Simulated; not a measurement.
How long does CCSD(T) take for K2Se?

K2Se has 3 atoms, and is taken here as neutral and with spin multiplicity 5, which need not be its ground state. A run at the CCSD(T)/def2-TZVPP level (114 basis functions) took 21 s, on 4 threads of an Intel Xeon at 2.5 GHz, building on an earlier run. Every run below took under a minute.

No bond of normal length joins K, K and Se, which come within 4.19 Å. Single points, run with an electronic-structure code. Settings: unrestricted. Hardware for each run: 4 threads of an Intel Xeon at 2.5 GHz.

Method     Basis                       Energy (hartree)  Correlation energy (hartree)  Wall time  Notes
PBE-D4     def2-TZVP (114 functions)   −3600.51578       –                             4.5 s      no search from other starts; started from an earlier run
revPBE-D4  def2-TZVP (114 functions)   −3600.91829       –                             3.6 s      no search from other starts; started from an earlier run
r²SCAN-D4  def2-TZVP (114 functions)   −3601.22027       –                             15 s       no search from other starts; started from an earlier run
HF         STO-3G (44 functions)       −3559.68797       –                             0.71 s     no search from other starts
BHLYP-D4   def2-TZVP (114 functions)   −3601.33484       –                             8.0 s      no search from other starts; started from an earlier run
PBE0-D4    def2-TZVP (114 functions)   −3600.69057       –                             12 s       started from an earlier run
B2PLYP     def2-TZVP (114 functions)   −3600.63491       –                             7.0 s      19 frozen orbitals; no search from other starts; started from an earlier run
MP2        def2-TZVP (114 functions)   −3598.66708       −0.53513                      3.0 s      19 frozen orbitals; no search from other starts; started from an earlier run
RPA@PBE    def2-TZVP (114 functions)   −3598.96579       −0.85724                      4.1 s      19 frozen orbitals; no search from other starts; started from an earlier run
CCSD(T)    def2-TZVPP (114 functions)  −3598.71231       −0.58035                      21 s       19 frozen orbitals; no search from other starts; started from an earlier run

No ratio to PBE-D4/def2-TZVP is drawn for the higher levels, because of different settings or a start from an earlier run.

The CCSD(T)/def2-TZVPP run was launched with:
    dft run in.yaml --threads 4 --pin off --events-out ev --progress --plain --max-ram 3916MiB

Each time is the wall time of a single run on a host shared with other jobs, which makes it rough. The times of the program are those of a development build of December 2026. Unless noted, its times include a search for a lower state from other starts. The results hold for the settings shown, and need not be converged.
